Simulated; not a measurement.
# As2H at 12 levels of theory: results, times and hardware

As2H has 3 atoms, and is taken here with a charge of +1 and with spin multiplicity 1. A run at the CCSD(T)/def2-QZVPP level (208 basis functions) needed 69 s, on 1 thread of an Arm Neoverse V1. Every run below took under five minutes.

Neighbour distances: As–As 2.22 Å, As–H 1.53 Å. Single points, computed with an electronic-structure code. Hardware for each run: 1 thread of an Arm Neoverse V1.

| Method | Basis | Energy (hartree) | Correlation energy (hartree) | Wall time | Notes |
| --- | --- | --- | --- | --- | --- |
| PBE | cc-pVDZ (59 functions) | −4471.29086 | – | 8.0 s | unrestricted |
| r²SCAN | cc-pVDZ (59 functions) | −4471.92827 | – | 35 s | unrestricted |
| HF | cc-pVDZ (59 functions) | −4468.61396 | – | 14 s | unrestricted |
| HSE06 | cc-pVDZ (59 functions) | −4471.41236 | – | 8.0 s | unrestricted |
| PBE0 | cc-pVDZ (59 functions) | −4471.40816 | – | 7.5 s | unrestricted |
| ωB97M-V | cc-pVDZ (59 functions) | −4471.70199 | – | 30 s | unrestricted |
| B2PLYP | cc-pVDZ (59 functions) | −4471.11794 | – | 18 s | 28 frozen orbitals; unrestricted |
| MP2 | 6-31G* (72 functions) | −4468.23625 | −0.14935 | 23 s | 28 frozen orbitals; unrestricted |
| RPA@PBE | cc-pVDZ (59 functions) | −4468.91619 | −0.35229 | 15 s | 28 frozen orbitals; unrestricted |
| SC-NEVPT2(2,3) | STO-3G (37 functions) | −4418.99489 | – | 2.7 s | frozen core; also forces |
| CCSD(T) | cc-pVDZ (59 functions) | −4468.83557 | −0.23190 | 3.5 s | 28 frozen orbitals |
| CCSD(T) | def2-QZVPP (208 functions) | −4469.04892 | −0.29246 | 69 s | 28 frozen orbitals |
| CCSDT(Q) | cc-pVDZ (59 functions) | −4468.83847 | −0.23480 | 7.5 s | 28 frozen orbitals |

With matching settings and hardware, CCSDT(Q)/cc-pVDZ took about 2.1 times as long as CCSD(T)/cc-pVDZ. ⟨S²⟩ of the unrestricted determinant reaches 1.04, against 0.00 for a pure spin state. CCSDT(Q)/cc-pVDZ lies 2.90 millihartree below CCSD(T)/cc-pVDZ. The T1 diagnostic reaches 0.057, so coupled cluster is less dependable here than usual.

The CCSD(T)/def2-QZVPP run was launched with `dft run in.yaml --threads 1 --pin off --events-out ev --progress --plain --max-ram 2393MiB`.

Each time is the wall time of a single run on a shared host, where other jobs can slow it. The program was a development build of December 2026, and later builds may differ in speed. Unless noted, its times include a search for a lower state from other starts. Results belong to these settings; their convergence is not shown here.
